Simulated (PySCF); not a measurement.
# The cost of calculations on AlGeH3OCl2

AlGeH3OCl2 has 8 atoms, and is taken here as neutral and with spin multiplicity 1. A run at the CCSD(T)/def2-SVP level (115 basis functions) needed 53 s in PySCF, on 4 threads of an Arm Neoverse V2. Every run below took under a minute.

Neighbour distances: Ge–O 1.76 Å, Al–Cl 2.08 Å, Al–O 1.65 Å, Ge–H 1.54 Å. Single points, run with PySCF 2.14.0. Settings: def2-TZVPP (247 functions); density fitting. Each run used 2 threads of an AMD EPYC 9R45 (Zen 5).

| Method | Energy (hartree) | HOMO–LUMO gap (eV) | Dipole (D) | Wall time | Notes |
| --- | --- | --- | --- | --- | --- |
| PBE-D4 | −3316.23786 | 5.45 | 2.16 | 11 s |  |
| SVWN5 | −3309.44052 | 5.30 | 2.26 | 8.7 s |  |
| r²SCAN-D4 | −3317.02268 | 6.24 | 2.24 | 17 s |  |
| B3LYP-D4 | −3317.26211 | 7.26 | 2.25 | 7.8 s |  |
| PBE0-D4 | −3316.39365 | 7.79 | 2.26 | 7.8 s |  |
| ωB97M-V | −3316.95112 | 11.77 | 2.27 | 42 s |  |
| PBE-QIDH | −3315.75191 | – | – | 8.1 s | 30 frozen orbitals |

With matching settings and hardware, r²SCAN-D4 took about 1.5 times as long as PBE-D4, ωB97M-V about 3.8 times and PBE-QIDH about 0.73 times. A ratio under one can come from fewer iterations or a quieter host.

Neighbour distances: Ge–O 1.76 Å, Al–Cl 2.08 Å, Al–O 1.65 Å, Ge–H 1.54 Å. Single points, computed with PySCF 2.14.0. Settings: density fitting. Hardware for each run: 4 threads of an Arm Neoverse V2.

| Method | Basis | Energy (hartree) | Correlation energy (hartree) | Wall time | Notes |
| --- | --- | --- | --- | --- | --- |
| MP2 | def2-TZVPP (247 functions) | −3314.13611 | −0.93435 | 5.7 s | 25 frozen orbitals |
| CCSD(T) | def2-SVP (115 functions) | −3313.22387 | −0.78465 | 53 s | 25 frozen orbitals |

No cost ratio is given, since the runs differ in settings.

The CCSD(T)/def2-SVP run was launched with `python input.py`.

Times are wall-clock times, each measured once on a host shared with other jobs, which makes it rough. The results hold for the settings shown, and need not be converged.
